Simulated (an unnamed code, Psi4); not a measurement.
# Timings for CCuFO: PBE, CCSD(T) and more

CCuFO has 4 atoms, and is taken here with a charge of +1 and with spin multiplicity 2. A run at the CCSD(T)/def2-TZVPP level (157 basis functions) took 56 s in the unnamed code, on 4 threads of an Intel Xeon Platinum 8259CL (Cascade Lake), building on an earlier run.

Neighbour distances: Cu–F 1.76 Å, Cu–C 1.79 Å, C–O 1.13 Å. Single points, run with the unnamed code. Settings: unrestricted; no search from other starts; started from an earlier run. Hardware for each run: 4 threads of an Intel Xeon Platinum 8259CL (Cascade Lake).

| Method | Basis | Energy (hartree) | Correlation energy (hartree) | Wall time | Notes |
| --- | --- | --- | --- | --- | --- |
| PBE-D4 | def2-TZVP (138 functions) | −1852.99598 | – | 5.5 s |  |
| r²SCAN-D4 | def2-TZVP (138 functions) | −1853.34215 | – | 6.5 s |  |
| PBE0-D4 | def2-TZVP (138 functions) | −1852.97795 | – | 5.5 s |  |
| CCSD(T) | def2-TZVPP (157 functions) | −1851.96850 | −1.03360 | 56 s | 12 frozen orbitals |

No ratio to PBE-D4/def2-TZVP is drawn for r²SCAN-D4/def2-TZVP, PBE0-D4/def2-TZVP or CCSD(T)/def2-TZVPP, because of different settings or a start from an earlier run.

Another geometry was used too. Neighbour distances: Cu–F 1.65 Å, Cu–C 1.74 Å, C–O 1.14 Å. Single points, run with Psi4 1.11. Settings: cc-pVDZ (85 functions); unrestricted. Each one ran with 1 thread of an Intel Xeon 6975P-C (Granite Rapids).

| Method | Energy (hartree) | Correlation energy (hartree) | Notes |
| --- | --- | --- | --- |
| DSD-PBEP86 | −1852.45031 | – | 8 frozen orbitals; density fitting for correlation |
| MP3 | −1851.83910 | −0.95341 | 8 frozen orbitals |

The CCSD(T)/def2-TZVPP run was launched with `dft run in.yaml --threads 4 --pin off --events-out ev --progress --plain --max-ram 3916MiB`.

Times are wall-clock times, each measured once on a host shared with other jobs, which makes it rough. The unnamed code was a development build of December 2026, and later builds may differ in speed. The results hold for the settings shown, and need not be converged.
